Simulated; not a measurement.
What PBEsol and BHLYP cost for C3H6OSi

C3H6OSi has 11 atoms, and is taken here with a charge of +1 and with spin multiplicity 2. A run at the BHLYP-D3(BJ)/aug-pcseg-2 level (372 basis functions) took 24 s, on 4 threads of an Intel Xeon Platinum 8488C (Sapphire Rapids).

Neighbour distances include: Si–C 1.87 to 1.90 Å, C–O 1.38 to 1.45 Å, C–C 1.33 Å, Si–H 1.49 Å. Single point, run with an electronic-structure code. Settings: cc-pVTZ (238 functions); unrestricted; no search from other starts. PBEsol took 1.6 s on 4 threads of an Intel Xeon Platinum 8488C (Sapphire Rapids). Result: energy −480.66481 hartree.

Another geometry was used too. Neighbour distances include: Si–C 1.78 to 1.88 Å, C–O 1.40 to 1.63 Å, C–C 1.45 Å, Si–H 1.50 to 1.74 Å. No bond of normal length joins C3H5OSi and H, which come within 1.51 Å. The geometry need not be a minimum. Single point, computed with an electronic-structure code. Settings: aug-pcseg-2 (372 functions); unrestricted. BHLYP-D3(BJ) took 24 s on 4 threads of an Intel Xeon Platinum 8488C (Sapphire Rapids). Result: energy −481.87485 hartree.

The BHLYP-D3(BJ)/aug-pcseg-2 run was launched with:
    dft run in.yaml --threads 4 --pin off --events-out ev --progress --plain --max-ram 10444MiB

Each time is the wall time of a single run on a host shared with other jobs, which makes it rough. The program was a development build of December 2026, and later builds may differ in speed. Unless noted, its times include a search for a lower state from other starts. Results belong to these settings; their convergence is not shown here.
